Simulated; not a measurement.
# CH9AlNSi: results and run times by method

CH9AlNSi (SMILES C[SiH2][NH2+][AlH2]) has 13 atoms, and is taken here with a charge of +1 and with spin multiplicity 1. A run at the r²SCAN-D4/def2-SVP level (109 basis functions) needed 1.4 s, on 2 threads of an Intel Xeon 6975P-C (Granite Rapids).

Neighbour distances include: Si–N 1.94 Å, Si–C 1.88 Å, Al–N 1.92 Å, Si–H 1.46 Å. Single points, computed with an electronic-structure code. Hardware for each run: 2 threads of an Intel Xeon 6975P-C (Granite Rapids).

| Method | Basis | Energy (hartree) | HOMO–LUMO gap (eV) | Wall time | Notes |
| --- | --- | --- | --- | --- | --- |
| r²SCAN-D4 | def2-SVP (109 functions) | −629.63155 | 5.71 | 1.4 s | no search from other starts |
| HF | STO-3G (37 functions) | −620.96227 | – | 0.14 s |  |

No ratio is drawn from the two times, since the runs differ in settings.

The r²SCAN-D4/def2-SVP run was launched with `dft run input.yaml --threads 2 --pin off --max-ram 4350MiB --events-out events.jsonl --progress --plain --runs-dir runs`.

Each time is the wall time of a single run on a host shared with other jobs, which makes it rough. The program was a development build of December 2026, and later builds may differ in speed. Unless noted, its times include a search for a lower state from other starts. The results hold for the settings shown, and need not be converged.
